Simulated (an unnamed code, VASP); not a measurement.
# Cs8Sn9I23 at 3 levels of theory: results, times and hardware

The system is a supercell of composition Cs8Sn9I23 with a charge of −1 per cell. A run at the HSE06 level (40 atoms, 1×1×1 shifted k mesh) finished in 27 s in the unnamed code, on one NVIDIA GB200 GPU and 8 threads of an Arm Neoverse V2.

Cell: 40 atoms, edges of 12.314 Å, angles of 90°, 46.69 Å³ per atom. Single points with forces, populations and analysis of states, run with the unnamed code. Settings: a 1×1×1 shifted k mesh; no spin polarisation; symmetry off. Each one ran with one NVIDIA GB200 GPU and 8 threads of an Arm Neoverse V2.
- r²SCAN (plane waves to 500 eV with PAW): 5.2 s; gap 0.83 eV, largest force 0.131 eV/Å
- HSE06 (plane waves to 420 eV with PAW): 27 s; gap 1.16 eV, largest force 0.104 eV/Å

No cost ratio is given, since the runs differ in settings.

The cell is the same as above. Single points with forces and stress, computed with VASP 6.6.1. Settings: a 1×1×1 shifted k mesh; no spin polarisation; symmetry off. Each run used 1 MPI rank on an Intel Xeon.
- PBEsol (plane waves to 400 eV with PAW (Cs_sv, I, Sn_d); also fields on a grid): largest force 0.020 eV/Å
- r²SCAN (plane waves to 440 eV with PAW (Cs_sv, I, Sn_d)): largest force 0.123 eV/Å

The HSE06 run was launched with `dft run in.yaml --threads 8 --pin off --max-ram 118750MiB --runs-dir r --events-out ev --progress --plain --backend cuda --devices 0, --max-vram 170GiB`.

Each time is the wall time of a single run on a shared host, where other jobs can slow it. Other jobs may have used the GPU too. The unnamed code was a development build of December 2026, and later builds may differ in speed. Gaps lie between the cell's highest filled and lowest empty level on the k mesh. Results belong to these settings; their convergence is not shown here.
